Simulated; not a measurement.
# The cost of calculations on Si2HOF2

Si2HOF2 (SMILES [O-][SiH](F)[Si]F) has 6 atoms, and is taken here with a charge of −1 and with spin multiplicity 3, which need not be its ground state. A run at the r²SCAN-D4/def2-SVPD level (125 basis functions) needed 2.3 s, on 2 threads of an Intel Xeon 6975P-C (Granite Rapids).

Neighbour distances: Si–Si 2.28 Å, Si–F 1.67 to 1.74 Å, Si–O 1.53 Å, Si–H 1.49 Å. Single points, run with an electronic-structure code. Settings: unrestricted. Each one ran with 2 threads of an Intel Xeon 6975P-C (Granite Rapids).

| Method | Basis | Energy (hartree) | Wall time | Notes |
| --- | --- | --- | --- | --- |
| r²SCAN-D4 | def2-SVPD (125 functions) | −854.08253 | 2.3 s | no search from other starts |
| HF | STO-3G (34 functions) | −841.48067 | 0.46 s |  |

No ratio is drawn from the two times, since the runs differ in settings.

The r²SCAN-D4/def2-SVPD run was launched with `dft run input.yaml --threads 2 --pin off --max-ram 4350MiB --events-out events.jsonl --progress --plain --runs-dir runs`.

Each time is the wall time of a single run on a shared host, where other jobs can slow it. The program was a development build of December 2026, and later builds may differ in speed. Unless noted, its times include a search for a lower state from other starts. The results hold for the settings shown, and need not be converged.
